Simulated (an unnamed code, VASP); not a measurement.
The cost of calculations on RuSi23O48

The system is a supercell of composition RuSi23O48. A run at the HSE06 level (72 atoms, 1×1×1 k mesh) took 27 s in the unnamed code, on one NVIDIA H100 GPU and 4 threads of an AMD EPYC 7R13 (Zen 3), building on an earlier run.

Cell: 72 atoms, edges of 10.042, 10.042 and 11.019 Å, angles of 90°, 90° and 120°, 13.36 Å³ per atom. Single points with forces, computed with the unnamed code. Settings: spin-polarised; total moment held. Hardware for each run: one NVIDIA H100 GPU and 4 threads of an AMD EPYC 7R13 (Zen 3).

Method  Basis                         k mesh         Gap (eV)  Largest force (eV/Å)  Net moment (μB)  Wall time  Notes
PBE     PAW (an earlier set), 420 eV  2×2×2 shifted  0.66      0.028                 4.00             13 s       started from an earlier run; also populations, field gradients and analysis of states
r²SCAN  PAW (an earlier set), 500 eV  1×1×1          1.36      0.359                 4.00             4.1 s
HSE06   PAW (an earlier set), 420 eV  1×1×1          2.80      0.503                 4.00             27 s       started from an earlier run; also populations, field gradients and analysis of states

No ratio to PBE is drawn for r²SCAN or HSE06, since the runs differ in settings.

Cell: 72 atoms, edges of 10.042, 10.042 and 11.019 Å, angles of 90°, 90° and 120°, 13.36 Å³ per atom. Its atoms' positions may differ from those above. Single points with forces and stress, run with VASP 6.6.1. Settings: a 1×1×1 k mesh; no spin polarisation.

Method  Basis                       Gap (eV)  Pressure (GPa)  Largest force (eV/Å)  Hardware                                              Notes
PBE     PAW (O, Ru_pv, Si), 520 eV  1.14      0.4             0.055                 1 × NVIDIA H100 + 1 MPI rank, AMD EPYC 7R13 (Zen 3)
r²SCAN  PAW (O, Ru_pv, Si), 580 eV  1.51      −4.9            0.366                 1 × NVIDIA H100 + 1 MPI rank, AMD EPYC 7R13 (Zen 3)
HSE06   PAW (O, Ru_pv, Si), 520 eV  3.12      −5.1            0.711                 1 × NVIDIA H100 + 4 MPI ranks, AMD EPYC 7R13 (Zen 3)  PRECFOCK = Fast

From PBE to HSE06 the gap goes from 1.14 to 3.12 eV.

Each step of the HSE06 (VASP) run was launched with:
    mpirun -np 4 vasp_gam > vasp.out

Times are wall-clock times, each measured once on a shared host, where other jobs can slow it. Other jobs may have used the GPU too. The unnamed code was a development build of December 2026, and later builds may differ in speed. With spin, its times can include a search for a lower state. Gaps lie between the cell's highest filled and lowest empty level on the k mesh. The 1×1×1 mesh is coarse, and a denser one would cost more. Results belong to these settings; their convergence is not shown here.
